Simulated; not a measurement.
# K2HgO2 at 3 levels of theory: results, times and hardware

The system is a crystal of composition K2HgO2. A run at the HSE06 level (5 atoms, 4×4×4 k mesh) finished in 41 s, on one NVIDIA H100 GPU and 2 threads of an AMD EPYC 7R13 (Zen 3).

Cell: 5 atoms, space group I4/mmm, edges of 7.503 Å, angles of 149.9°, 149.9° and 43.1°, 21.22 Å³ per atom. Single points, run with an electronic-structure code. Settings: no spin polarisation.

| Method | Basis | k mesh | Gap (eV) | Pressure (GPa) | Largest force (eV/Å) | Wall time | Hardware | Notes |
| --- | --- | --- | --- | --- | --- | --- | --- | --- |
| PBE | PAW, 420 eV | 8×8×8 | 2.24 | – | – | 69 s | 2 threads, AMD EPYC 7R13 (Zen 3) | also optical spectra |
| r²SCAN | PAW, 500 eV | 8×8×8 | 2.49 | – | – | 16 s | 2 threads, AMD EPYC 7R13 (Zen 3) | also bands on a path and Wannier functions |
| HSE06 | PAW, 420 eV | 4×4×4 | 3.43 | 0.4 | 0.299 | 41 s | 1 × NVIDIA H100 + 2 threads, AMD EPYC 7R13 (Zen 3) | also forces, stress, bands on a path and fields on a grid |

No ratio to PBE is drawn for r²SCAN or HSE06, since the runs differ in hardware or settings.

The r²SCAN run was launched with `dft run input.yaml --threads 2 --pin off --max-ram 20275MiB --backend cpu --events-out ev --progress --plain --runs-dir out`.

Each time is the wall time of a single run on a shared host, where other jobs can slow it. Other jobs may have used the GPU too. The program was a development build of December 2026, and later builds may differ in speed. Gaps are read on the k mesh, which can miss the band edges. Results belong to these settings; their convergence is not shown here.
